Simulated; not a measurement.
# How long does r²SCAN take for C2H2P2?

C2H2P2 (SMILES P=c1cp1) has 6 atoms, and is taken here as neutral and with spin multiplicity 1. A run at the r²SCAN-D4/def2-SVP level (74 basis functions) took 1.7 s, on 1 thread of an Arm Neoverse V2. Every run below took under ten seconds.

Neighbour distances: C–P 1.68 to 1.85 Å, C–C 1.39 Å, P–H 1.40 Å, C–H 1.07 Å. Single points, run with an electronic-structure code. Each one ran with 1 thread of an Arm Neoverse V2.
- r²SCAN-D4 (def2-SVP, 74 functions; no search from other starts): 1.7 s; energy −759.65604 hartree
- HF (STO-3G, 30 functions): 0.14 s; energy −749.64496 hartree

No ratio is drawn from the two times, since the runs differ in settings.

The r²SCAN-D4/def2-SVP run was launched with `dft run input.yaml --threads 1 --pin off --max-ram 2610MiB --events-out events.jsonl --progress --plain --runs-dir runs`.

Each time is the wall time of a single run on a shared host, where other jobs can slow it. The program was a development build of December 2026, and later builds may differ in speed. Unless noted, its times include a search for a lower state from other starts. The results hold for the settings shown, and need not be converged.
